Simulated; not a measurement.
# RbBr3: results and run times by method

The system is a crystal of composition RbBr3. A run at the r²SCAN level (4 atoms, 6×6×6 k mesh) needed 29 s, on 1 thread of an Arm Neoverse N1, building on an earlier run. Every run below took under five minutes.

Cell: 4 atoms, space group R-3m, edges of 5.615 Å, angles of 70.5°, 38.06 Å³ per atom. Single points, run with an electronic-structure code. Settings: a 6×6×6 k mesh; no spin polarisation. Each one ran with 1 thread of an Arm Neoverse N1.
- PBE (plane waves to 420 eV with PAW; also forces, stress, bands on a path, DOS, Bader charges, populations and fields on a grid): 93 s; gap 2.03 eV, pressure 0.0 GPa
- r²SCAN (plane waves to 500 eV with PAW; started from an earlier run; also analysis of states): 29 s; gap 2.32 eV

No cost ratio is given, since the runs differ in settings.

The r²SCAN run was launched with `dft run input.yaml --threads 1 --pin off --max-ram 2560MiB --backend cpu --events-out ev --progress --plain --runs-dir out`.

Each time is the wall time of a single run on a host shared with other jobs, which makes it rough. The program was a development build of December 2026, and later builds may differ in speed. Gaps are read on the k mesh, which can miss the band edges. Results belong to these settings; their convergence is not shown here.
